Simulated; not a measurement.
The cost of calculations on C2H4ClGa

C2H4ClGa (SMILES [Cl][Ga]1[CH2][CH2]1) has 8 atoms, and is taken here as neutral and with spin multiplicity 3, which need not be its ground state. A run at the r²SCAN-D4/def2-SVP level (98 basis functions) needed 3.6 s, on 2 threads of an Arm Neoverse V1.

Neighbour distances: Ga–Cl 2.17 Å, Ga–C 2.28 Å, C–C 1.48 Å, C–H 1.08 Å. Single points, run with an electronic-structure code. Settings: unrestricted. Hardware for each run: 2 threads of an Arm Neoverse V1.

Method     Basis                    Energy (hartree)  Wall time  Notes
r²SCAN-D4  def2-SVP (98 functions)  −2463.11123       3.6 s      no search from other starts
HF         STO-3G (41 functions)    −2432.67059       3.3 s

No cost ratio is given, since the runs differ in settings. ⟨S²⟩ of the unrestricted determinant reaches 2.18, against 2.00 for a pure spin state.

The r²SCAN-D4/def2-SVP run was launched with:
    dft run input.yaml --threads 2 --pin off --max-ram 4350MiB --events-out events.jsonl --progress --plain --runs-dir runs

Each time is the wall time of a single run on a shared host, where other jobs can slow it. The times of the program are those of a development build of December 2026. Unless noted, its times include a search for a lower state from other starts. Results belong to these settings; their convergence is not shown here.
